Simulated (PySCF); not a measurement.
CH3ClF2STi at 8 levels of theory: results, times and hardware

CH3ClF2STi has 9 atoms, and is taken here with a charge of +1 and with spin multiplicity 2. A run at the B2PLYP/6-31G* level (118 basis functions) took 1.8 min in PySCF, on 1 thread of an Intel Xeon Platinum 8259CL (Cascade Lake).

Neighbour distances include: Ti–Cl 2.19 Å, Ti–S 2.24 Å, Ti–F 1.74 to 1.75 Å, C–S 1.82 Å. Single points, run with PySCF 2.14.0. Settings: 6-31G* (118 functions); unrestricted. Hardware for each run: 1 thread of an Intel Xeon Platinum 8259CL (Cascade Lake).

Method  Energy (hartree)  Wall time  Notes
PBE     −1946.44225       94 s
revPBE  −1946.92758       97 s
M06-L   −1947.20391       2.9 min
r²SCAN  −1947.06943       2.8 min
B3LYP   −1947.28703       1.7 min
PBE0    −1946.50641       97 s
ωB97X   −1947.15933       4.3 min
B2PLYP  −1946.55569       1.8 min    18 frozen orbitals

With matching settings and hardware, r²SCAN took about 1.8 times as long as PBE, PBE0 about as long and B2PLYP about 1.1 times.

The B2PLYP run was launched with:
    OMP_NUM_THREADS=1 python run.py

Times are wall-clock times, each measured once on a host shared with other jobs, which makes it rough. Results belong to these settings; their convergence is not shown here.
